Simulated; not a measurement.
# Timings for Y3Sc5O12: PBEsol and HSE06

The system is a periodic cell of composition Y3Sc5O12. A run at the HSE06 level (80 atoms, 1×1×1 shifted k mesh) finished in 38 s, on one NVIDIA H100 GPU and 4 threads of an AMD EPYC 7R13 (Zen 3). Every run below took under a minute.

Cell: 80 atoms, space group P1, edges of 10.076 Å, angles of 90°, 12.79 Å³ per atom. Single point with forces, populations and analysis of states, computed with an electronic-structure code. Settings: plane waves to 420 eV with PAW; a 1×1×1 shifted k mesh; no spin polarisation; symmetry off. HSE06 took 38 s on one NVIDIA H100 GPU and 4 threads of an AMD EPYC 7R13 (Zen 3). Result: gap 6.07 eV, largest force 0.081 eV/Å.

Starting cell: 80 atoms, space group P1, edges of 10.075 Å, angles of 90°, 12.78 Å³ per atom. Relaxation of the atoms and part of the cell, computed with an electronic-structure code. Further output: populations and fields on a grid. Settings: plane waves to 420 eV with PAW; a 1×1×1 shifted k mesh; no spin polarisation; symmetry off. PBEsol took 12 s on one NVIDIA H100 GPU and 4 threads of an AMD EPYC 7R13 (Zen 3). Result: relaxed volume 12.79 Å³/atom, gap 4.25 eV.

The HSE06 run was launched with `dft run in.yaml --threads 4 --pin off --max-ram 42750MiB --runs-dir r --events-out ev --progress --plain --backend cuda --devices 0, --max-vram 37GiB`.

Times are wall-clock times, each measured once on a shared host, where other jobs can slow it. Other jobs may have used the GPU too. The program was a development build of December 2026, and later builds may differ in speed. Gaps are read on the k mesh, which can miss the band edges. Results belong to these settings; their convergence is not shown here.
